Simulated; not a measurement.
Timings for AlSi2HO: HF and r²SCAN

AlSi2HO (SMILES [Al][O][Si]#[SiH]) has 5 atoms, and is taken here as neutral and with spin multiplicity 3, which need not be its ground state. A run at the r²SCAN-D4/def2-SVP level (73 basis functions) finished in 3.3 s, on 1 thread of an Intel Xeon 6975P-C (Granite Rapids). Every run below took under ten seconds.

Neighbour distances: Si–Si 2.21 Å, Si–O 1.69 Å, Al–O 1.66 Å, Si–H 1.51 Å. Single points, computed with an electronic-structure code. Settings: unrestricted. Hardware for each run: 1 thread of an Intel Xeon 6975P-C (Granite Rapids).

Method     Basis                    Energy (hartree)  Wall time  Notes
r²SCAN-D4  def2-SVP (73 functions)  −896.75421        3.3 s      no search from other starts
HF         STO-3G (33 functions)    −884.51950        0.91 s

No cost ratio is given, since the runs differ in settings.

The r²SCAN-D4/def2-SVP run was launched with:
    dft run input.yaml --threads 1 --pin off --max-ram 2610MiB --events-out events.jsonl --progress --plain --runs-dir runs

Times are wall-clock times, each measured once on a host shared with other jobs, which makes it rough. The times of the program are those of a development build of December 2026. Unless noted, its times include a search for a lower state from other starts. Results belong to these settings; their convergence is not shown here.
